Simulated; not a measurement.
# Timings for S2O2: BLYP, CCSD(T) and more

S2O2 (SMILES O=S=S=O) has 4 atoms, and is taken here as neutral and with spin multiplicity 1. A run at the CCSD(T)/def2-QZVPP level (254 basis functions) took 16 s, on one NVIDIA H100 GPU and 2 threads of an AMD EPYC 7R13 (Zen 3).

Neighbour distances: S–S 1.98 Å, S–O 1.46 Å. Single points, run with an electronic-structure code.

| Method | Basis | Energy (hartree) | Correlation energy (hartree) | HOMO–LUMO gap (eV) | Dipole (D) | Wall time | Hardware | Notes |
| --- | --- | --- | --- | --- | --- | --- | --- | --- |
| BLYP-D4 | def2-TZVPP (146 functions) | −946.88779 | – | 2.35 | – | 0.91 s | 2 threads, AMD EPYC 7R13 (Zen 3) |  |
| revPBE-D4 | def2-TZVPP (146 functions) | −946.71366 | – | 2.38 | – | 0.85 s | 2 threads, AMD EPYC 7R13 (Zen 3) |  |
| B97M-V | def2-TZVPP (146 functions) | −946.62259 | – | 2.59 | – | 2.7 s | 2 threads, AMD EPYC 7R13 (Zen 3) |  |
| r²SCAN-D4 | def2-TZVPP (146 functions) | −946.75865 | – | 2.58 | 3.02 | 2.2 s | 2 threads, AMD EPYC 7R13 (Zen 3) | also forces |
| HSE06-D4 | def2-TZVPP (146 functions) | −946.41761 | – | 3.31 | – | 1.7 s | 2 threads, AMD EPYC 7R13 (Zen 3) |  |
| PBE0-D4 | def2-TZVPP (146 functions) | −946.43751 | – | 4.07 | – | 1.2 s | 2 threads, AMD EPYC 7R13 (Zen 3) |  |
| ωB97X-V | def2-TZVPP (146 functions) | −946.67714 | – | 8.10 | – | 3.3 s | 2 threads, AMD EPYC 7R13 (Zen 3) |  |
| B2PLYP | def2-TZVPP (146 functions) | −946.53054 | – | – | – | 2.1 s | 2 threads, AMD EPYC 7R13 (Zen 3) | 12 frozen orbitals |
| RPA@PBE | def2-TZVPP (146 functions) | −945.99096 | −1.29464 | – | – | 2.0 s | 2 threads, AMD EPYC 7R13 (Zen 3) | 12 frozen orbitals |
| CCSD(T) | def2-TZVPP (146 functions) | −945.66429 | −0.89832 | – | – | 13 s | 1 × NVIDIA H100 + 2 threads, AMD EPYC 7R13 (Zen 3) | 12 frozen orbitals |
| CCSD(T) | def2-QZVPP (254 functions) | −945.76588 | −0.96589 | – | – | 16 s | 1 × NVIDIA H100 + 2 threads, AMD EPYC 7R13 (Zen 3) | 12 frozen orbitals |

On like hardware and at like settings, PBE0-D4/def2-TZVPP took about 0.47 times as long as B97M-V/def2-TZVPP, B2PLYP/def2-TZVPP about 0.79 times and RPA@PBE/def2-TZVPP about 0.74 times. A ratio under one can come from fewer iterations or a quieter host. No ratio to B97M-V/def2-TZVPP is drawn for CCSD(T)/def2-TZVPP or CCSD(T)/def2-QZVPP, since the runs differ in hardware or settings.

The CCSD(T)/def2-QZVPP run was launched with `dft run in.yaml --threads 2 --pin off --events-out ev --progress --plain --max-ram 32768MiB --backend cuda --devices 0, --max-vram 18GiB`.

Times are wall-clock times, each measured once on a host shared with other jobs, which makes it rough. Other jobs may have used the GPU too. The program was a development build of December 2026, and later builds may differ in speed. Unless noted, its times include a search for a lower state from other starts. Results belong to these settings; their convergence is not shown here.
